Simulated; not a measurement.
# C3H9B2N at 3 levels of theory: results, times and hardware

C3H9B2N (SMILES BNBC1CC1) has 15 atoms, and is taken here as neutral and with spin multiplicity 1. A run at the CCSD(T)/def2-SVP level (129 basis functions) took 31 s, on 2 threads of an Intel Xeon at 2.7 GHz.

Neighbour distances include: C–C 1.49 to 1.53 Å, B–N 1.42 to 1.44 Å, B–C 1.54 Å, N–H 1.02 Å. Single points, computed with an electronic-structure code. Hardware for each run: 2 threads of an Intel Xeon at 2.7 GHz.

| Method | Basis | Energy (hartree) | Correlation energy (hartree) | Wall time | Notes |
| --- | --- | --- | --- | --- | --- |
| MP2 | def2-TZVPP (312 functions) | −223.69829 | −0.91456 | 16 s | 6 frozen orbitals |
| CCSD(T) | def2-SVP (129 functions) | −223.38254 | −0.84071 | 31 s | 6 frozen orbitals |

No ratio is drawn from the two times, since the runs differ in settings.

Another geometry was used too. Neighbour distances include: C–C 1.48 to 1.52 Å, B–N 1.41 to 1.42 Å, B–C 1.56 Å, N–H 1.01 Å. Single point, computed with an electronic-structure code. Settings: def2-SVP (129 functions); no search from other starts. r²SCAN-D4 took 3.6 s on 2 threads of an Intel Xeon at 2.7 GHz. Result: energy −223.90462 hartree.

The CCSD(T)/def2-SVP run was launched with `dft run input.yaml --threads 2 --pin off --max-ram 4350MiB --events-out events.jsonl --progress --plain --runs-dir runs`.

Each time is the wall time of a single run on a host shared with other jobs, which makes it rough. The times of the program are those of a development build of December 2026. Unless noted, its times include a search for a lower state from other starts. The results hold for the settings shown, and need not be converged.
